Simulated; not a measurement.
# The cost of calculations on C5H11Al

C5H11Al (SMILES CC=C(C)[CH2][AlH2]) has 17 atoms, and is taken here as neutral and with spin multiplicity 1. A run at the r²SCAN-D4/def2-SVP level (143 basis functions) needed 2.3 s, on 4 threads of an Arm Neoverse V1.

Neighbour distances: Al–C 2.02 Å, C–C 1.34 to 1.50 Å, Al–H 1.55 Å, C–H 1.08 to 1.12 Å. Single points, run with an electronic-structure code. Each one ran with 4 threads of an Arm Neoverse V1.

| Method | Basis | Energy (hartree) | Wall time | Notes |
| --- | --- | --- | --- | --- |
| r²SCAN-D4 | def2-SVP (143 functions) | −439.16819 | 2.3 s | no search from other starts |
| HF | STO-3G (45 functions) | −432.40569 | 0.20 s |  |

No cost ratio is given, since the runs differ in settings.

The r²SCAN-D4/def2-SVP run was launched with `dft run input.yaml --threads 4 --pin off --max-ram 7830MiB --events-out events.jsonl --progress --plain --runs-dir runs`.

Each time is the wall time of a single run on a host shared with other jobs, which makes it rough. The program was a development build of December 2026, and later builds may differ in speed. Unless noted, its times include a search for a lower state from other starts. Results belong to these settings; their convergence is not shown here.
